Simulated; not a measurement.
How long does BHLYP take for C2H7F2NSi?

C2H7F2NSi has 13 atoms, and is taken here as neutral and with spin multiplicity 1. A geometry optimisation at the BHLYP-D4/cc-pVDZ level (123 basis functions) needed 21 s, on 4 threads of an Arm Neoverse V1. Every run below took under a minute.

Neighbour distances at the start include: Si–F 1.60 to 1.62 Å, Si–N 1.69 Å, C–N 1.45 Å, Si–H 1.45 Å. Geometry optimisation, run with an electronic-structure code. Settings: cc-pVDZ (123 functions). BHLYP-D4 took 21 s on 4 threads of an Arm Neoverse V1. Result: energy −624.35241 hartree, dipole 2.88 D.

Neighbour distances at the start include: Si–F 1.59 Å, Si–N 1.82 Å, C–N 1.47 Å, Si–H 1.46 Å. Geometry optimisation, run with an electronic-structure code. Settings: STO-3G (41 functions). r²SCAN took 54 s on 1 thread of an Intel Xeon 6975P-C (Granite Rapids). Result: energy −616.34145 hartree, dipole 1.47 D.

The BHLYP-D4/cc-pVDZ run was launched with:
    dft run input.yaml --threads 4 --pin off --max-ram 5120MiB --backend cpu --events-out ev --progress --plain --runs-dir out

Each time is the wall time of a single run on a host shared with other jobs, which makes it rough. The program was a development build of December 2026, and later builds may differ in speed. Unless noted, its times include a search for a lower state from other starts. The results hold for the settings shown, and need not be converged.
